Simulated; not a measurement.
# What PBEsol and r²SCAN cost for SrAl2Te4

The system is a crystal of composition SrAl2Te4. A relaxation of cell and atoms at the r²SCAN+rVV10 level (7 atoms, 4×6×4 k mesh) needed 1.8 min, on 4 threads of an Arm Neoverse V1.

Starting cell: 7 atoms, space group P2/m, edges of 6.894, 4.104 and 7.977 Å, angles of 90°, 106.4° and 90°, 30.93 Å³ per atom. Relaxation of cell and atoms, computed with an electronic-structure code. Further output: fields on a grid. Settings: plane waves to 500 eV with PAW; a 4×6×4 k mesh; no spin polarisation. r²SCAN+rVV10 took 1.8 min on 4 threads of an Arm Neoverse V1. Result: relaxed volume 31.34 Å³/atom, gap 0.63 eV.

Starting cell: 7 atoms, space group P-1, edges of 4.215, 7.203 and 8.194 Å, angles of 106.9°, 91.1° and 93.4°, 33.91 Å³ per atom. Relaxation of cell and atoms, computed with an electronic-structure code. Settings: plane waves to 420 eV with PAW; a 6×4×4 k mesh; no spin polarisation. PBEsol took 66 s on 4 threads of an Arm Neoverse V1. Result: relaxed volume 30.94 Å³/atom, gap 0.23 eV.

The r²SCAN+rVV10 run was launched with `dft run input.yaml --threads 4 --pin off --max-ram 4608MiB --backend cpu --events-out ev --progress --plain --runs-dir out`.

Each time is the wall time of a single run on a host shared with other jobs, which makes it rough. The times of the program are those of a development build of December 2026. Gaps are read on the k mesh, which can miss the band edges. The results hold for the settings shown, and need not be converged.
